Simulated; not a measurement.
# C4H4F4O at 2 levels of theory: results, times and hardware

C4H4F4O (SMILES COC=C(F)C(F)(F)F) has 13 atoms, and is taken here as neutral and with spin multiplicity 1. A run at the r²SCAN-D4/def2-SVP level (146 basis functions) needed 1.9 s, on 4 threads of an Arm Neoverse V1. Every run below took under ten seconds.

Neighbour distances: C–F 1.34 to 1.36 Å, C–O 1.32 to 1.42 Å, C–C 1.34 to 1.50 Å, C–H 1.08 to 1.09 Å. Single points, run with an electronic-structure code. Each run used 4 threads of an Arm Neoverse V1.
- r²SCAN-D4 (def2-SVP, 146 functions; no search from other starts): 1.9 s; energy −628.61950 hartree
- HF (STO-3G, 49 functions): 0.20 s; energy −617.90242 hartree

No cost ratio is given, since the runs differ in settings.

The r²SCAN-D4/def2-SVP run was launched with `dft run input.yaml --threads 4 --pin off --max-ram 7830MiB --events-out events.jsonl --progress --plain --runs-dir runs`.

Times are wall-clock times, each measured once on a shared host, where other jobs can slow it. The program was a development build of December 2026, and later builds may differ in speed. Unless noted, its times include a search for a lower state from other starts. The results hold for the settings shown, and need not be converged.
